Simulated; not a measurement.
# How long does PBE0 take for C10H18F4?

C10H18F4 has 32 atoms, and is taken here with a charge of −1 and with spin multiplicity 2. A run at the PBE0-D4/def2-SVP level (286 basis functions) took 48 s, on 4 threads of an Arm Neoverse V2. Every run below took under ten minutes.

Neighbour distances: C–F 1.39 to 1.40 Å, C–C 1.51 to 1.52 Å, C–H 1.10 to 1.11 Å. Single points, computed with an electronic-structure code. Settings: def2-SVP (286 functions); unrestricted; no search from other starts. Each one ran with 4 threads of an Arm Neoverse V2.

| Method | Energy (hartree) | Wall time | Notes |
| --- | --- | --- | --- |
| PBE-D4 | −789.71248 | 18 s | started from an earlier run |
| PBE0-D4 | −789.77138 | 48 s |  |

No cost ratio is given, since the runs differ in settings. The highest filled level lies above zero in at least one run, where the extra charge is then held only by the finite basis.

The starting geometry is the same as above. Geometry optimisation, computed with an electronic-structure code. Settings: def2-SVP (286 functions); unrestricted; no search from other starts. r²SCAN-D4 took 8.7 min on 4 threads of an Arm Neoverse V2. Result: energy −790.19903 hartree.

The highest filled level lies above zero in at least one run, where the extra charge is then held only by the finite basis.

The PBE0-D4 run was launched with `dft run in.yaml --threads 4 --pin off --events-out ev --progress --plain --max-ram 6963MiB`.

Each time is the wall time of a single run on a host shared with other jobs, which makes it rough. The times of the program are those of a development build of December 2026. Results belong to these settings; their convergence is not shown here.
